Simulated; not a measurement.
CH4O2S: results and run times by method

CH4O2S (SMILES O.[H][S+]=[C-]O) has 8 atoms, and is taken here as neutral and with spin multiplicity 1. A run at the r²SCAN-D4/def2-SVP level (80 basis functions) needed 1.2 s, on 2 threads of an Arm Neoverse V1.

Neighbour distances: C–S 1.74 Å, C–O 1.27 Å, S–H 1.33 Å, O–H 0.96 to 0.99 Å. No bond of normal length joins CH2OS and H2O, which come within 1.80 Å. Single points, run with an electronic-structure code. Hardware for each run: 2 threads of an Arm Neoverse V1.

Method     Basis                    Energy (hartree)  Wall time  Notes
r²SCAN-D4  def2-SVP (80 functions)  −588.67330        1.2 s      no search from other starts
HF         STO-3G (28 functions)    −580.45123        0.10 s

No cost ratio is given, since the runs differ in settings.

The r²SCAN-D4/def2-SVP run was launched with:
    dft run input.yaml --threads 2 --pin off --max-ram 4350MiB --events-out events.jsonl --progress --plain --runs-dir runs

Each time is the wall time of a single run on a host shared with other jobs, which makes it rough. The times of the program are those of a development build of December 2026. Unless noted, its times include a search for a lower state from other starts. Results belong to these settings; their convergence is not shown here.
